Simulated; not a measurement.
# C2H2I at 2 levels of theory: results, times and hardware

C2H2I has 5 atoms, and is taken here with a charge of −1 and with spin multiplicity 1. A run at the r²SCAN-D4/def2-SVPD level (91 basis functions) finished in 2.5 s, on 1 thread of an Arm Neoverse V1. Every run below took under ten seconds.

Neighbour distances: C–I 2.10 to 2.23 Å, C–H 1.12 Å. Single points, run with an electronic-structure code. Each run used 1 thread of an Arm Neoverse V1.

| Method | Basis | Energy (hartree) | Wall time | Notes |
| --- | --- | --- | --- | --- |
| r²SCAN-D4 | def2-SVPD (91 functions) | −374.84694 | 2.5 s | no search from other starts; core potential |
| HF | STO-3G (39 functions) | −6926.12641 | 0.64 s |  |

No cost ratio is given, since the runs differ in settings.

The r²SCAN-D4/def2-SVPD run was launched with `dft run input.yaml --threads 1 --pin off --max-ram 2610MiB --events-out events.jsonl --progress --plain --runs-dir runs`.

Each time is the wall time of a single run on a shared host, where other jobs can slow it. The times of the program are those of a development build of December 2026. Unless noted, its times include a search for a lower state from other starts. Results belong to these settings; their convergence is not shown here.
